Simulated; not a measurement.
# How long does r²SCAN take for C2H2BO?

C2H2BO (SMILES BC#C[O-]) has 6 atoms, and is taken here with a charge of −1 and with spin multiplicity 1. A run at the r²SCAN-D4/def2-SVPD level (99 basis functions) finished in 1.7 s, on 1 thread of an Arm Neoverse V2. Every run below took under ten seconds.

Neighbour distances: C–O 1.22 Å, C–C 1.24 Å, B–C 1.45 Å, B–H 1.21 Å. Single points, run with an electronic-structure code. Each run used 1 thread of an Arm Neoverse V2.
- r²SCAN-D4 (def2-SVPD, 99 functions; no search from other starts): 1.7 s; energy −177.26295 hartree
- HF (STO-3G, 22 functions): 0.08 s; energy −173.97272 hartree

No ratio is drawn from the two times, since the runs differ in settings.

The r²SCAN-D4/def2-SVPD run was launched with `dft run input.yaml --threads 1 --pin off --max-ram 2610MiB --events-out events.jsonl --progress --plain --runs-dir runs`.

Times are wall-clock times, each measured once on a host shared with other jobs, which makes it rough. The program was a development build of December 2026, and later builds may differ in speed. Unless noted, its times include a search for a lower state from other starts. The results hold for the settings shown, and need not be converged.
